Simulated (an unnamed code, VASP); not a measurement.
# Timings for Ba2MgS3: PBEsol and r²SCAN

The system is a crystal of composition Ba2MgS3. A relaxation of cell and atoms at the r²SCAN+rVV10 level (6 atoms, 6×6×6 k mesh) finished in 2.6 min in the unnamed code, on 2 threads of an Arm Neoverse V2.

Starting cell: 6 atoms, space group Amm2, edges of 4.200, 4.063 and 10.835 Å, angles of 90°, 101.2° and 90°, 30.23 Å³ per atom. Relaxation of cell and atoms, run with the unnamed code. Settings: plane waves to 500 eV with PAW; a 6×6×6 k mesh; no spin polarisation. r²SCAN+rVV10 took 2.6 min on 2 threads of an Arm Neoverse V2. Result: relaxed volume 30.92 Å³/atom, gap 2.35 eV.

The cell is the same as at the start above. Single point with forces and stress, run with VASP 6.6.1. Settings: plane waves to 600 eV with PAW (Ba_sv, Mg, S); a 4×6×4 k mesh; no spin polarisation; PBEsol. Result: gap 1.87 eV, pressure 0.5 GPa, largest force 0.076 eV/Å.

The r²SCAN+rVV10 run was launched with `dft run input.yaml --threads 2 --pin off --max-ram 2211MiB --backend cpu --events-out ev --progress --plain --runs-dir out`.

Each time is the wall time of a single run on a shared host, where other jobs can slow it. The unnamed code was a development build of December 2026, and later builds may differ in speed. Gaps are read on the k mesh, which can miss the band edges. The results hold for the settings shown, and need not be converged.
